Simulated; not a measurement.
# CH3AlF2Si at 11 levels of theory: results, times and hardware

CH3AlF2Si (SMILES F[CH]1[SiH2][Al]1[F]) has 8 atoms, and is taken here as neutral and with spin multiplicity 1. A run at the CCSD(T)/def2-TZVPP level (219 basis functions) needed 1.8 min, on 2 threads of an Arm Neoverse V2.

Neighbour distances include: Al–Si 2.35 Å, Al–F 1.64 Å, Si–C 1.93 Å, Al–C 1.94 Å. Single points, computed with an electronic-structure code. Each run used 2 threads of an Arm Neoverse V2.

| Method | Basis | Energy (hartree) | Correlation energy (hartree) | HOMO–LUMO gap (eV) | Dipole (D) | Wall time | Notes |
| --- | --- | --- | --- | --- | --- | --- | --- |
| LDA | def2-TZVPP (219 functions) | −767.80716 | – | 3.20 | – | 1.4 s |  |
| revPBE-D4 | def2-TZVPP (219 functions) | −771.47103 | – | 3.36 | – | 2.4 s |  |
| B97M-V | def2-TZVPP (219 functions) | −771.44255 | – | 3.71 | – | 12 s |  |
| r²SCAN-D4 | def2-TZVPP (219 functions) | −771.48868 | – | 3.79 | 1.29 | 6.0 s | also forces |
| CAM-B3LYP-D4 | def2-TZVPP (219 functions) | −771.59151 | – | 7.37 | – | 4.0 s |  |
| HSE06-D4 | def2-TZVPP (219 functions) | −771.15322 | – | 4.41 | – | 3.6 s |  |
| PBE0-D4 | def2-TZVPP (219 functions) | −771.17616 | – | 5.17 | – | 3.4 s |  |
| PBE-QIDH | def2-TZVPP (219 functions) | −770.96328 | – | – | – | 6.0 s | 13 frozen orbitals |
| MP2 | def2-QZVPP (401 functions) | −770.41397 | −0.93048 | – | – | 21 s | 13 frozen orbitals |
| RPA@PBE | def2-TZVPP (219 functions) | −770.75899 | −1.37353 | – | – | 6.0 s | 13 frozen orbitals |
| CCSD(T) | def2-TZVPP (219 functions) | −770.37391 | −0.91720 | – | – | 1.8 min | 13 frozen orbitals |

On like hardware and at like settings, PBE-QIDH/def2-TZVPP took about 4.1 times as long as LDA/def2-TZVPP, RPA@PBE/def2-TZVPP about 4.1 times and CCSD(T)/def2-TZVPP about 75 times. No ratio to LDA/def2-TZVPP is drawn for r²SCAN-D4/def2-TZVPP or MP2/def2-QZVPP, since the runs differ in settings.

The CCSD(T)/def2-TZVPP run was launched with `dft run in.yaml --threads 2 --pin off --events-out ev --progress --plain --max-ram 4352MiB`.

Each time is the wall time of a single run on a host shared with other jobs, which makes it rough. The times of the program are those of a development build of December 2026. Unless noted, its times include a search for a lower state from other starts. The results hold for the settings shown, and need not be converged.
